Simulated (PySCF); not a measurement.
# What PBE and CCSD(T) cost for CHNO

CHNO has 4 atoms, and is taken here as neutral and with spin multiplicity 1. A run at the CCSD(T)/ma-def2-TZVP level (111 basis functions) needed 44 s in PySCF, on 1 thread of an Arm Neoverse V2. Every run below took under a minute.

Neighbour distances: C–O 1.22 Å, C–N 1.19 Å. No bond of normal length joins CNO and H, which come within 2.13 Å. Single points, run with PySCF 2.14.0 (with in-house routines). Settings: ma-def2-TZVP (111 functions). Each run used 1 thread of an Arm Neoverse V2.

| Method | Energy (hartree) | Correlation energy (hartree) | HOMO–LUMO gap (eV) | Dipole (D) | Wall time | Notes |
| --- | --- | --- | --- | --- | --- | --- |
| PBE-D3(BJ) | −168.38461 | – | 0.35 | 3.10 | 2.7 s | density fitting |
| TPSS-D3(BJ) | −168.58601 | – | 0.48 | 2.96 | 5.2 s | density fitting |
| HF | −167.56880 | – | 6.79 | 5.09 | 0.33 s | density fitting |
| CAM-B3LYP-D3(BJ) | −168.46445 | – | 4.44 | 3.93 | 1.1 s | density fitting |
| PBE0-D3(BJ) | −168.35043 | – | 2.28 | 3.59 | 1.1 s | density fitting |
| ωB97X-D3(BJ) | −168.55740 | – | 6.15 | 4.09 | 1.2 s | density fitting |
| MP2 | −168.19928 | −0.63040 | – | – | 1.7 s | 3 frozen orbitals |
| CCSD(T) | −168.25885 | −0.68997 | – | – | 44 s | 3 frozen orbitals |

No ratio to PBE-D3(BJ) is drawn for the higher levels, because of different settings or a very short run. MP2 gives 91 % of the correlation energy of CCSD(T).

Each time is the wall time of a single run on a host shared with other jobs, which makes it rough. Results belong to these settings; their convergence is not shown here.
